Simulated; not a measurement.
# Timings for AlSiH5ClF: PBE, CCSD(T) and more

AlSiH5ClF has 9 atoms, and is taken here as neutral and with spin multiplicity 1. A run at the CCSD(T)/def2-TZVPP level (227 basis functions) finished in 74 s, on 4 threads of an Arm Neoverse V1. Every run below took under five minutes.

Neighbour distances include: Al–Cl 2.15 Å, Si–F 1.67 Å, Al–F 2.00 Å, Si–H 1.47 to 1.48 Å. The geometry need not be a minimum. Single points, run with an electronic-structure code. Hardware for each run: 4 threads of an Arm Neoverse V1.

| Method | Basis | Energy (hartree) | Correlation energy (hartree) | HOMO–LUMO gap (eV) | Wall time | Notes |
| --- | --- | --- | --- | --- | --- | --- |
| LDA | def2-TZVPP (227 functions) | −1090.76891 | – | – | 1.2 s |  |
| PBE-D4 | def2-TZVPP (227 functions) | −1094.57854 | – | – | 2.0 s |  |
| B97M-V | def2-TZVPP (227 functions) | −1094.88208 | – | – | 8.5 s |  |
| r²SCAN-D4 | def2-TZVPP (227 functions) | −1095.03740 | – | – | 4.3 s |  |
| HF | STO-3G (37 functions) | −1080.27718 | – | – | 0.10 s |  |
| B3LYP-D4 | def2-TZVPP (227 functions) | −1095.24285 | – | – | 2.7 s |  |
| PBE0-D4 | def2-TZVPP (227 functions) | −1094.67570 | – | 6.75 | 3.1 s |  |
| ωB97M-V | def2-TZVPP (227 functions) | −1095.06606 | – | – | 9.0 s |  |
| B2PLYP | def2-TZVPP (227 functions) | −1094.74191 | – | – | 4.7 s | 16 frozen orbitals |
| MP2 | def2-QZVPP (417 functions) | −1093.66528 | −0.72169 | – | 16 s | 16 frozen orbitals |
| RPA@PBE | def2-TZVPP (227 functions) | −1093.99026 | −1.13986 | – | 4.5 s | 16 frozen orbitals |
| CCSD(T) | def2-TZVPP (227 functions) | −1093.64352 | −0.73494 | – | 74 s | 16 frozen orbitals |

With matching settings and hardware, B2PLYP/def2-TZVPP took about 2.4 times as long as PBE-D4/def2-TZVPP, RPA@PBE/def2-TZVPP about 2.3 times and CCSD(T)/def2-TZVPP about 37 times. No ratio to PBE-D4/def2-TZVPP is drawn for MP2/def2-QZVPP, since the runs differ in settings.

The CCSD(T)/def2-TZVPP run was launched with `dft run in.yaml --threads 4 --pin off --events-out ev --progress --plain --max-ram 9574MiB`.

Times are wall-clock times, each measured once on a host shared with other jobs, which makes it rough. The times of the program are those of a development build of December 2026. Unless noted, its times include a search for a lower state from other starts. The results hold for the settings shown, and need not be converged.
